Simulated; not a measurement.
# What B3LYP5 and PBE0 cost for C3H9NOZn

C3H9NOZn has 15 atoms, and is taken here with a charge of +1 and with spin multiplicity 2. A run at the PBE0/def2-SVPD level (209 basis functions) needed 66 s, on 2 threads of an Arm Neoverse V2. Every run below took under five minutes.

Neighbour distances include: Zn–O 1.78 Å, Zn–N 1.81 Å, C–O 1.39 Å, C–C 1.52 Å. Single point, computed with an electronic-structure code. Settings: def2-SVPD (209 functions); unrestricted. PBE0 took 66 s on 2 threads of an Arm Neoverse V2. Result: energy −2027.85441 hartree.

Another geometry was used too. Neighbour distances include: Zn–O 1.81 Å, Zn–N 1.61 Å, C–O 1.41 Å, C–C 1.50 to 1.59 Å. The geometry need not be a minimum. Single point with forces, computed with an electronic-structure code. Settings: def2-TZVPD (320 functions); restricted open-shell. B3LYP5 took 83 s on 4 threads of an Arm Neoverse V2. Result: energy −2028.60251 hartree.

The PBE0/def2-SVPD run was launched with `dft run input.yaml --threads 2 --pin off --max-ram 6090MiB --events-out events.jsonl --progress --plain --runs-dir runs`.

Each time is the wall time of a single run on a shared host, where other jobs can slow it. The times of the program are those of a development build of December 2026. Unless noted, its times include a search for a lower state from other starts. Results belong to these settings; their convergence is not shown here.
